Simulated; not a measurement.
What HF and r²SCAN cost for AlSiNH2F2

AlSiNH2F2 has 7 atoms, and is taken here as neutral and with spin multiplicity 1. A run at the r²SCAN-D4/def2-SVP level (88 basis functions) needed 6.0 s, on 1 thread of an Intel Xeon at 2.5 GHz (Skylake/Cascade Lake).

Neighbour distances: Al–F 1.65 Å, Si–N 1.56 Å, Si–H 1.48 Å, Al–H 1.50 Å. No bond of normal length joins AlHF2 and SiNH, which come within 2.42 Å. Single points, computed with an electronic-structure code. Each one ran with 1 thread of an Intel Xeon at 2.5 GHz (Skylake/Cascade Lake).

Method     Basis                    Energy (hartree)  Wall time  Notes
r²SCAN-D4  def2-SVP (88 functions)  −787.01774        6.0 s      no search from other starts
HF         STO-3G (35 functions)    −775.45381        1.2 s

No ratio is drawn from the two times, since the runs differ in settings.

The r²SCAN-D4/def2-SVP run was launched with:
    dft run input.yaml --threads 1 --pin off --max-ram 2610MiB --events-out events.jsonl --progress --plain --runs-dir runs

Times are wall-clock times, each measured once on a shared host, where other jobs can slow it. The program was a development build of December 2026, and later builds may differ in speed. Unless noted, its times include a search for a lower state from other starts. The results hold for the settings shown, and need not be converged.
